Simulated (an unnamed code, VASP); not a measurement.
Sn13Ge3 at 2 levels of theory: results, times and hardware

The system is an interface cell of composition Sn13Ge3. A run at the HSE06 level (16 atoms, 4×4×1 k mesh) needed 14 s in the unnamed code, on one NVIDIA GB200 GPU and 8 threads of an Arm Neoverse V2.

Cell: 16 atoms, edges of 4.624, 4.624 and 24.867 Å, angles of 90°. Single point with forces, populations and analysis of states, computed with the unnamed code. Settings: plane waves to 420 eV with PAW; a 4×4×1 k mesh; no spin polarisation. HSE06 took 14 s on one NVIDIA GB200 GPU and 8 threads of an Arm Neoverse V2. Result: no gap, largest force 0.034 eV/Å.

The cell is the same as above. Single point with forces and stress, run with VASP 6.6.1. Settings: plane waves to 410 eV with PAW (Ge_d, Sn_d); a 6×6×1 k mesh; no spin polarisation; PBEsol with 1 MPI rank on an AMD EPYC (Zen 5). Result: no gap, largest force 0.040 eV/Å.

The HSE06 run was launched with:
    dft run in.yaml --threads 8 --pin off --max-ram 118750MiB --runs-dir r --events-out ev --progress --plain --backend cuda --devices 0, --max-vram 170GiB

Times are wall-clock times, each measured once on a shared host, where other jobs can slow it. Other jobs may have used the GPU too. The times of the unnamed code are those of a development build of December 2026. The results hold for the settings shown, and need not be converged.
